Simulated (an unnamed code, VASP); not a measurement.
# What r²SCAN cost for Ba2GeS4

The system is a crystal of composition Ba2GeS4. A relaxation of cell and atoms at the r²SCAN+rVV10 level (7 atoms, 8×8×8 k mesh) needed 70 s in the unnamed code, on 4 threads of an Intel Xeon 6975P-C (Granite Rapids).

Starting cell: 7 atoms, space group I4/mmm, edges of 8.304 Å, angles of 146.4°, 146.4° and 48.2°, 24.91 Å³ per atom. Relaxation of cell and atoms, run with the unnamed code. Further output: fields on a grid. Settings: plane waves to 500 eV with PAW; an 8×8×8 k mesh; no spin polarisation. r²SCAN+rVV10 took 70 s on 4 threads of an Intel Xeon 6975P-C (Granite Rapids). Result: relaxed volume 25.45 Å³/atom, no gap.

The cell is the same as at the start above. Single point with forces, stress and fields on a grid, computed with VASP 6.6.1. Settings: plane waves to 500 eV with PAW (Ba_sv, Ge_d, S); a 6×6×6 k mesh; no spin polarisation; PBEsol with 1 MPI rank on an Intel Xeon. Result: no gap, pressure 0.6 GPa, largest force 0.051 eV/Å.

The r²SCAN+rVV10 run was launched with `dft run input.yaml --threads 4 --pin off --max-ram 4608MiB --backend cpu --events-out ev --progress --plain --runs-dir out`.

Each time is the wall time of a single run on a host shared with other jobs, which makes it rough. The unnamed code was a development build of December 2026, and later builds may differ in speed. The results hold for the settings shown, and need not be converged.
